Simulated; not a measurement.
# Sn7O15F at 3 levels of theory: results, times and hardware

The system is a supercell of composition Sn7O15F. A run at the HSE06 level (23 atoms, 1×1×1 shifted k mesh) took 2.0 min, on 8 threads of an Arm Neoverse V2, building on an earlier run.

Cell: 23 atoms, edges of 6.827, 6.827 and 6.476 Å, angles of 90°, 13.12 Å³ per atom. Single points with forces, computed with an electronic-structure code. Settings: a 1×1×1 shifted k mesh; spin-polarised; total moment held. Each run used 8 threads of an Arm Neoverse V2.

| Method | Basis | Gap (eV) | Largest force (eV/Å) | Net moment (μB) | Wall time | Notes |
| --- | --- | --- | --- | --- | --- | --- |
| PBE | PAW (an earlier set), 550 eV | 0.14 | 0.023 | 3.00 | 5.5 s |  |
| r²SCAN | PAW (an earlier set), 500 eV | 0.19 | 0.604 | 3.00 | 8.2 s |  |
| HSE06 | PAW (an earlier set), 420 eV | 0.97 | 2.220 | 3.00 | 2.0 min | started from an earlier run; also populations, field gradients and analysis of states |

No ratio to PBE is drawn for r²SCAN or HSE06, since the runs differ in settings.

The HSE06 run was launched with `dft run input.yaml --threads 8 --pin off --max-ram 18841MiB --backend cpu --events-out ev --progress --plain --runs-dir out`.

Each time is the wall time of a single run on a host shared with other jobs, which makes it rough. The times of the program are those of a development build of December 2026. With spin, its times can include a search for a lower state. Gaps lie between the cell's highest filled and lowest empty level on the k mesh. The 1×1×1 mesh is coarse, and a denser one would cost more. The results hold for the settings shown, and need not be converged.
